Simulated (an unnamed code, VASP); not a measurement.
# The cost of calculations on MnI2

The system is a crystal of composition MnI2. A run at the HSE06 level (3 atoms, 6×6×4 k mesh) took 2.9 min in the unnamed code, on one NVIDIA H100 GPU and 2 threads of an AMD EPYC 7R13 (Zen 3).

Cell: 3 atoms, space group P-3m1, edges of 4.160, 4.160 and 6.820 Å, angles of 90°, 90° and 120°, 34.07 Å³ per atom. Single points with forces and stress, run with the unnamed code. Settings: spin-polarised.

| Method | Basis | k mesh | Gap (eV) | Pressure (GPa) | Largest force (eV/Å) | Net moment (μB) | Wall time | Hardware | Notes |
| --- | --- | --- | --- | --- | --- | --- | --- | --- | --- |
| LDA | all-electron LAPW | 7×7×4 | 0.89 | −4.0 | 0.657 | 5.00 | 20 s | 4 threads, Arm Neoverse V1 | also bands on a path |
| PBE | all-electron LAPW | 7×7×4 | 1.18 | −0.5 | 0.383 | 5.00 | 21 s | 4 threads, Arm Neoverse V1 | also bands on a path |
| r²SCAN | PAW, 500 eV | 5×5×3 | 2.18 | −0.5 | 0.360 | 5.00 | 6.7 s | 4 threads, Arm Neoverse V1 | also populations and fields on a grid |
| HSE06 | PAW, 420 eV | 6×6×4 | 3.21 | −0.3 | 0.360 | 5.00 | 2.9 min | 1 × NVIDIA H100 + 2 threads, AMD EPYC 7R13 (Zen 3) | also bands on a path |
| PBE0 | PAW, 420 eV | 6×6×4 | 3.92 | −0.3 | 0.355 | 5.00 | 4.1 min | 1 × NVIDIA H100 + 2 threads, AMD EPYC 7R13 (Zen 3) | also bands on a path |

No ratio to PBE is drawn for r²SCAN, HSE06 or PBE0, since the runs differ in hardware or settings.

The starting cell is the same as above. Relaxations of cell and atoms, computed with the unnamed code. Further output: populations. Settings: spin-polarised. Each one ran with 1 thread of an Arm Neoverse V2.

| Method | Basis | k mesh | Relaxed volume (Å³/atom) | Gap (eV) | Net moment (μB) | Wall time | Notes |
| --- | --- | --- | --- | --- | --- | --- | --- |
| PBE-D3(BJ) | PAW, 420 eV | 9×9×4 | 32.24 | 0.94 | 5.00 | 80 s |  |
| r²SCAN | PAW, 500 eV | 6×6×4 | 35.59 | 2.13 | 5.00 | 3.5 min | also fields on a grid |

No cost ratio is given, since the runs differ in settings.

Another cell: 6 atoms, space group P-3m1, edges of 4.160, 4.160 and 13.640 Å, angles of 90°, 90° and 120°, 34.07 Å³ per atom. Single points with forces, stress and populations, computed with VASP 6.6.1. Settings: spin-polarised.

| Method | Basis | k mesh | Gap (eV) | Pressure (GPa) | Largest force (eV/Å) | Net moment (μB) | Hardware | Notes |
| --- | --- | --- | --- | --- | --- | --- | --- | --- |
| PBE+U | PAW (I, Mn_pv), 500 eV | 5×5×2 | – | 0.8 | 0.176 | 10.01 | 1 MPI rank, Intel Xeon Platinum 8375C (Ice Lake) | U = 4 eV on Mn; total moment held |
| r²SCAN-D4 | PAW (I, Mn_pv), 520 eV | 7×7×2 | 2.13 | −1.0 | 0.348 | 10.00 | 1 MPI rank, Intel Xeon |  |
| HSE06 | PAW (I, Mn_pv), 450 eV | 3×3×1 | 3.43 | 0.0 | 0.380 | 10.00 | 1 MPI rank, Intel Xeon 6975P-C (Granite Rapids) | PRECFOCK = Fast |

r²SCAN-D4 and HSE06 include a first step with PBE.

Each step of the HSE06 (VASP) run was launched with `mpirun -np 1 vasp_std > vasp.out`.

Each time is the wall time of a single run on a shared host, where other jobs can slow it. Other jobs may have used the GPU too. The times of the unnamed code are those of a development build of December 2026. With spin, its times can include a search for a lower state. Gaps are read on the k mesh, which can miss the band edges. Some runs may not have reached the lowest state. Results belong to these settings; their convergence is not shown here.
